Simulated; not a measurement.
# FeF3: results and run times by method

The system is a crystal of composition FeF3. A run at the r²SCAN+U level (16 atoms, 5×5×5 k mesh) finished in 19 s, on 6 threads of an Intel Xeon Platinum 8488C (Sapphire Rapids).

Cell: 16 atoms, space group Fd-3m, edges of 7.301 Å, angles of 60°, 17.20 Å³ per atom. Single points with forces and stress, computed with an electronic-structure code.
- PBE (plane waves to 420 eV with PAW; 3×3×3 mesh; spin-polarised; also fields on a grid): 31 s on 2 threads of an Arm Neoverse V1; gap 0.38 eV, pressure 3.9 GPa, largest force 0.379 eV/Å, net moment 10.00 μB
- r²SCAN+U (plane waves to 500 eV with PAW (an earlier set); 5×5×5 mesh; U = 3.1 eV on Fe; no spin polarisation): 19 s on 6 threads of an Intel Xeon Platinum 8488C (Sapphire Rapids); no gap, pressure −10.2 GPa, largest force 0.332 eV/Å

No cost ratio is given, since the runs differ in hardware and settings.

The r²SCAN+U run was launched with `dft run input.yaml --threads 6 --pin off --max-ram 14336MiB --backend cpu --events-out ev --progress --plain --runs-dir out`.

Each time is the wall time of a single run on a host shared with other jobs, which makes it rough. The program was a development build of December 2026, and later builds may differ in speed. Gaps are read on the k mesh, which can miss the band edges. Results belong to these settings; their convergence is not shown here.
